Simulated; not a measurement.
FeCo3 at 3 levels of theory: results, times and hardware

The system is a crystal of composition FeCo3. A relaxation of cell and atoms at the r²SCAN level (4 atoms, 12×12×12 k mesh) took 2.1 min, on 1 thread of a virtual AMD Turin (Zen 5). Every run below took under ten minutes.

Starting cell: 4 atoms, space group Pm-3m, edges of 3.536 Å, angles of 90°, 11.05 Å³ per atom. Relaxations of cell and atoms, run with an electronic-structure code. Further output: populations. Settings: spin-polarised.

Method  Basis        k mesh    Relaxed volume (Å³/atom)  Gap (eV)  Net moment (μB)  Wall time  Hardware
LDA     PAW, 420 eV  12×12×12  10.14                     none      6.49             2.5 min    1 thread, virtual AMD Turin (Zen 5)
PBE     PAW, 420 eV  12×12×12  11.14                     none      7.46             78 s       1 thread, virtual AMD Turin (Zen 5)
r²SCAN  PAW, 500 eV  12×12×12  11.06                     none      8.17             2.1 min    1 thread, virtual AMD Turin (Zen 5)
r²SCAN  PAW, 500 eV  14×14×14  11.06                     none      8.15             7.0 min    1 thread, Arm Neoverse V1

No ratio to PBE is drawn for r²SCAN (12×12×12 mesh) or r²SCAN (14×14×14 mesh), since the runs differ in hardware or settings.

The r²SCAN (12×12×12 mesh) run was launched with:
    dft run input.yaml --threads 1 --pin off --max-ram 2560MiB --backend cpu --events-out ev --progress --plain --runs-dir out

Times are wall-clock times, each measured once on a shared host, where other jobs can slow it. The program was a development build of December 2026, and later builds may differ in speed. With spin, its times can include a search for a lower state. Some runs may not have reached the lowest state. Results belong to these settings; their convergence is not shown here.
